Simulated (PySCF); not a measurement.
# C7H14 at 2 levels of theory: results, times and hardware

C7H14 (SMILES C=CC(C)CCC) has 21 atoms, and is taken here as neutral and with spin multiplicity 1. A run at the B3LYP/def2-SVP level (168 basis functions) finished in 20 s in PySCF, on 1 thread of an AMD EPYC.

Neighbour distances: C–C 1.32 to 1.54 Å, C–H 1.08 to 1.10 Å. NMR calculation, computed with PySCF 2.14.0 (with in-house routines). Settings: pcSseg-1 (189 functions); density fitting; continuum solvent, benzene. B97-2 took 48 s on 1 thread of an AMD EPYC. Result: mean C shielding 127.0 ppm, mean H shielding 29.59 ppm, HOMO–LUMO gap 7.54 eV.

The geometry is the same as above. Single point, computed with PySCF 2.14.0 (with in-house routines). Settings: def2-SVP (168 functions); density fitting; continuum solvent, benzene. B3LYP took 20 s on 1 thread of an AMD EPYC. Result: energy −274.95944 hartree, HOMO–LUMO gap 7.46 eV, dipole 0.36 D.

Each time is the wall time of a single run on a shared host, where other jobs can slow it. Results belong to these settings; their convergence is not shown here.
